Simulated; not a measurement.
# Timings for BSiH3Cl: r²SCAN, CCSD(T) and more

BSiH3Cl (SMILES [SiH3][B+]Cl) has 6 atoms, and is taken here with a charge of +1 and with spin multiplicity 1. A run at the CCSD(T)/def2-TZVPP level (157 basis functions) needed 48 s, on 1 thread of an AMD EPYC (Zen 3). Every run below took under a minute.

Neighbour distances: B–Cl 1.62 Å, B–Si 2.03 Å, Si–H 1.48 Å. Single points, run with an electronic-structure code. Each one ran with 1 thread of an AMD EPYC (Zen 3).
- PBE0 (def2-TZVPD, 153 functions; also forces): 9.6 s; energy −775.75260 hartree, HOMO–LUMO gap 6.98 eV
- CCSD(T) (def2-TZVPP, 157 functions; 11 frozen orbitals): 48 s; energy −775.06236 hartree, correlation energy −0.44357 hartree

No cost ratio is given, since the runs differ in settings.

Another geometry was used too. Neighbour distances: B–Cl 1.54 Å, B–Si 2.03 Å, Si–H 1.46 Å. Single point, run with an electronic-structure code. Settings: def2-SVP (65 functions); no search from other starts. r²SCAN-D4 took 2.7 s on 1 thread of an AMD EPYC (Zen 3). Result: energy −775.69464 hartree, HOMO–LUMO gap 5.24 eV.

The CCSD(T)/def2-TZVPP run was launched with `dft run input.yaml --threads 1 --pin off --max-ram 2610MiB --events-out events.jsonl --progress --plain --runs-dir runs`.

Each time is the wall time of a single run on a shared host, where other jobs can slow it. The program was a development build of December 2026, and later builds may differ in speed. Unless noted, its times include a search for a lower state from other starts. Results belong to these settings; their convergence is not shown here.
